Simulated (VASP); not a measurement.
# The cost of calculations on FeGa2N2

The system is a crystal of composition FeGa2N2. A run at the r²SCAN level (5 atoms, 12×12×4 k mesh) finished in 23 min in VASP, with 1 MPI rank on an AMD EPYC (Zen 5).

Cell: 5 atoms, space group P-3m1, edges of 3.033, 3.033 and 7.283 Å, angles of 90°, 90° and 120°, 11.61 Å³ per atom. Single points with forces, stress and populations, run with VASP 6.6.1. Settings: a 12×12×4 k mesh; spin-polarised. Each one ran with 1 MPI rank on an AMD EPYC (Zen 5).
- PBE (plane waves to 600 eV with PAW (Fe, Ga_d, N)): 5.1 min; no gap, pressure 0.0 GPa, largest force 0.024 eV/Å, net moment 3.80 μB
- r²SCAN (plane waves to 660 eV with PAW (Fe, Ga_d, N)): 23 min; no gap, pressure −3.6 GPa, largest force 0.107 eV/Å, net moment 4.17 μB

No ratio is drawn from the two times, since the runs differ in settings. The time of r²SCAN includes a first step with PBE, which took 6.4 min.

Each step of the r²SCAN run was launched with `mpirun -np 1 vasp_std > vasp.out`.

Each time is the wall time of a single run on a host shared with other jobs, which makes it rough. Results belong to these settings; their convergence is not shown here.
